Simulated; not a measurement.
# CuPH3F at 4 levels of theory: results, times and hardware

CuPH3F has 6 atoms, and is taken here with a charge of +1 and with spin multiplicity 2. A run at the CCSD(T)/def2-TZVPP level (179 basis functions) took 5.2 min, on 4 threads of an Arm Neoverse V2, building on an earlier run. Every run below took under ten minutes.

Neighbour distances: Cu–P 2.09 Å, Cu–F 1.75 Å, P–H 1.41 Å. Single points, computed with an electronic-structure code. Settings: unrestricted; no search from other starts; started from an earlier run. Each run used 4 threads of an Arm Neoverse V2.
- PBE-D4 (def2-TZVP, 131 functions): 6.0 s; energy −2082.77403 hartree
- r²SCAN-D4 (def2-TZVP, 131 functions): 8.5 s; energy −2083.19479 hartree
- PBE0-D4 (def2-TZVP, 131 functions): 5.5 s; energy −2082.79878 hartree
- CCSD(T) (def2-TZVPP, 179 functions; 15 frozen orbitals): 5.2 min; energy −2081.53188 hartree, correlation energy −0.85043 hartree

No ratio to PBE-D4/def2-TZVP is drawn for r²SCAN-D4/def2-TZVP, PBE0-D4/def2-TZVP or CCSD(T)/def2-TZVPP, because of different settings or a start from an earlier run.

The CCSD(T)/def2-TZVPP run was launched with `dft run in.yaml --threads 4 --pin off --events-out ev --progress --plain --max-ram 3916MiB`.

Each time is the wall time of a single run on a shared host, where other jobs can slow it. The program was a development build of December 2026, and later builds may differ in speed. The results hold for the settings shown, and need not be converged.
